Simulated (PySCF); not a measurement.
# CH7ClP2Si: results and run times by method

CH7ClP2Si (SMILES P[SiH](P)CCl) has 12 atoms, and is taken here as neutral and with spin multiplicity 1. An NMR calculation at the PBE0/pcSseg-2 level (306 basis functions) took 51 s in PySCF, on 1 thread of an Arm Neoverse V2.

Neighbour distances include: Si–P 2.26 Å, C–Cl 1.79 Å, Si–C 1.90 Å, P–H 1.43 Å. NMR calculation with field gradients, computed with PySCF 2.14.0 (with in-house routines). Settings: pcSseg-2 (306 functions); density fitting. PBE0 took 51 s on 1 thread of an Arm Neoverse V2. Result: mean C shielding 150.0 ppm, mean H shielding 28.55 ppm, HOMO–LUMO gap 6.98 eV.

Another geometry was used too. Neighbour distances include: Si–P 2.24 to 2.26 Å, C–Cl 1.78 Å, Si–C 1.93 Å, P–H 1.38 to 1.39 Å. NMR calculation with field gradients, computed with PySCF 2.14.0 (with in-house routines). Settings: pcSseg-1 (148 functions); density fitting; continuum solvent, dichloromethane. LC-ωPBE took 18 s on 1 thread of an Intel Xeon Platinum 8488C (Sapphire Rapids). Result: mean C shielding 162.1 ppm, mean H shielding 29.35 ppm, HOMO–LUMO gap 11.82 eV.

Times are wall-clock times, each measured once on a host shared with other jobs, which makes it rough. Results belong to these settings; their convergence is not shown here.
